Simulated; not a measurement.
# CdZnSe2: results and run times by method

The system is a periodic cell of composition CdZnSe2. A run at the HSE06 level (64 atoms, 1×1×1 k mesh) finished in 42 s, on one NVIDIA GB200 GPU and 8 threads of an Arm Neoverse V2. Every run below took under a minute.

Cell: 64 atoms, space group P1, edges of 11.710 Å, angles of 90°, 25.09 Å³ per atom. Single point with forces, populations and analysis of states, computed with an electronic-structure code. Settings: plane waves to 420 eV with PAW; a 1×1×1 k mesh; no spin polarisation. HSE06 took 42 s on one NVIDIA GB200 GPU and 8 threads of an Arm Neoverse V2. Result: gap 1.92 eV, largest force 0.103 eV/Å.

Starting cell: 64 atoms, space group P1, edges of 11.713 Å, angles of 90°, 25.11 Å³ per atom. Relaxation of the atoms and part of the cell, run with an electronic-structure code. Further output: populations. Settings: plane waves to 420 eV with PAW; a 1×1×1 shifted k mesh; no spin polarisation; symmetry off. PBEsol took 5.9 s on one NVIDIA GB200 GPU and 8 threads of an Arm Neoverse V2. Result: relaxed volume 25.09 Å³/atom, gap 1.90 eV.

The HSE06 run was launched with `dft run in.yaml --threads 8 --pin off --max-ram 118750MiB --runs-dir r --events-out ev --progress --plain --backend cuda --devices 0, --max-vram 170GiB`.

Times are wall-clock times, each measured once on a shared host, where other jobs can slow it. Other jobs may have used the GPU too. The program was a development build of December 2026, and later builds may differ in speed. Gaps are read on the k mesh, which can miss the band edges. Results belong to these settings; their convergence is not shown here.
